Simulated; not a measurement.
# Timings for AlSiPH5: HF and r²SCAN

AlSiPH5 has 8 atoms, and is taken here with a charge of +1 and with spin multiplicity 1. A run at the r²SCAN-D4/def2-SVP level (79 basis functions) took 3.9 s, on 1 thread of an Intel Xeon at 2.5 GHz (Skylake/Cascade Lake).

Neighbour distances include: Si–P 2.16 Å, Al–P 2.38 Å, P–H 1.42 Å, Si–H 1.46 Å. Single points, run with an electronic-structure code. Each one ran with 1 thread of an Intel Xeon at 2.5 GHz (Skylake/Cascade Lake).
- r²SCAN-D4 (def2-SVP, 79 functions; no search from other starts): 3.9 s; energy −875.60631 hartree, HOMO–LUMO gap 2.80 eV
- HF (STO-3G, 32 functions): 0.47 s; energy −864.25347 hartree

No cost ratio is given, since the runs differ in settings.

The r²SCAN-D4/def2-SVP run was launched with `dft run input.yaml --threads 1 --pin off --max-ram 2610MiB --events-out events.jsonl --progress --plain --runs-dir runs`.

Each time is the wall time of a single run on a host shared with other jobs, which makes it rough. The program was a development build of December 2026, and later builds may differ in speed. Unless noted, its times include a search for a lower state from other starts. The results hold for the settings shown, and need not be converged.
